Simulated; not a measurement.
# Timings for Ga2As3: PBE, PBE0 and more

Ga2As3 has 5 atoms, and is taken here with a charge of −1 and with spin multiplicity 1. A run at the PBE0-D4/def2-TZVPD level (270 basis functions) needed 26 s, on 4 threads of an Intel Xeon at 2.5 GHz. Every run below took under a minute.

Neighbour distances: As–As 2.41 to 2.52 Å, Ga–As 2.47 to 3.00 Å, Ga–Ga 2.48 Å. Single points, computed with an electronic-structure code. Settings: def2-TZVPD (270 functions); no search from other starts. Each one ran with 4 threads of an Intel Xeon at 2.5 GHz.

| Method | Energy (hartree) | HOMO–LUMO gap (eV) | Wall time | Notes |
| --- | --- | --- | --- | --- |
| PBE-D4 | −10555.97717 | 1.25 | 10 s | started from an earlier run |
| r²SCAN-D4 | −10557.49197 | 1.44 | 22 s | started from an earlier run |
| PBE0-D4 | −10556.22914 | 2.50 | 26 s |  |

No ratio to PBE-D4 is drawn for r²SCAN-D4 or PBE0-D4, because of different settings or a start from an earlier run. The highest filled level lies above zero in at least one run, where the extra charge is then held only by the finite basis.

The PBE0-D4 run was launched with `dft run in.yaml --threads 4 --pin off --events-out ev --progress --plain --max-ram 4787MiB`.

Each time is the wall time of a single run on a host shared with other jobs, which makes it rough. The program was a development build of December 2026, and later builds may differ in speed. The results hold for the settings shown, and need not be converged.
